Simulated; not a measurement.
# Timings for AlSi2H4O: HF and r²SCAN

AlSi2H4O (SMILES [AlH2][O][SiH]=[SiH]) has 8 atoms, and is taken here as neutral and with spin multiplicity 2. A run at the r²SCAN-D4/def2-SVP level (88 basis functions) finished in 3.3 s, on 2 threads of an Intel Xeon Platinum 8259CL (Cascade Lake).

Neighbour distances include: Si–Si 2.20 Å, Si–O 1.67 Å, Al–O 1.65 Å, Si–H 1.48 to 1.52 Å. Single points, run with an electronic-structure code. Settings: unrestricted. Each run used 2 threads of an Intel Xeon Platinum 8259CL (Cascade Lake).
- r²SCAN-D4 (def2-SVP, 88 functions; no search from other starts): 3.3 s; energy −898.58356 hartree
- HF (STO-3G, 36 functions): 0.85 s; energy −886.30218 hartree

No cost ratio is given, since the runs differ in settings.

The r²SCAN-D4/def2-SVP run was launched with `dft run input.yaml --threads 2 --pin off --max-ram 4350MiB --events-out events.jsonl --progress --plain --runs-dir runs`.

Each time is the wall time of a single run on a shared host, where other jobs can slow it. The times of the program are those of a development build of December 2026. Unless noted, its times include a search for a lower state from other starts. The results hold for the settings shown, and need not be converged.
